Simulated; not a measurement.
What r²SCAN and CCSD(T) cost for C4H9BO

C4H9BO (SMILES BC1COC1C) has 15 atoms, and is taken here as neutral and with spin multiplicity 1. A run at the CCSD(T)/def2-SVP level (129 basis functions) needed 31 s, on 2 threads of an Arm Neoverse V2. Every run below took under a minute.

Neighbour distances include: C–O 1.44 to 1.45 Å, C–C 1.51 to 1.55 Å, B–C 1.55 Å, C–H 1.11 to 1.12 Å. Single points, computed with an electronic-structure code. Each run used 2 threads of an Arm Neoverse V2.

Method   Basis                       Energy (hartree)  Correlation energy (hartree)  Wall time  Notes
MP2      def2-TZVPP (312 functions)  −257.30319        −1.01252                      12 s       6 frozen orbitals
CCSD(T)  def2-SVP (129 functions)    −256.91695        −0.91437                      31 s       6 frozen orbitals

No cost ratio is given, since the runs differ in settings.

Another geometry was used too. Neighbour distances include: C–O 1.43 Å, C–C 1.52 to 1.55 Å, B–C 1.56 Å, C–H 1.09 to 1.10 Å. Single point, run with an electronic-structure code. Settings: def2-SVP (129 functions); no search from other starts. r²SCAN-D4 took 2.5 s on 2 threads of an Arm Neoverse V2. Result: energy −257.49701 hartree, HOMO–LUMO gap 3.60 eV.

The CCSD(T)/def2-SVP run was launched with:
    dft run input.yaml --threads 2 --pin off --max-ram 5220MiB --events-out events.jsonl --progress --plain --runs-dir runs

Each time is the wall time of a single run on a host shared with other jobs, which makes it rough. The program was a development build of December 2026, and later builds may differ in speed. Unless noted, its times include a search for a lower state from other starts. Results belong to these settings; their convergence is not shown here.
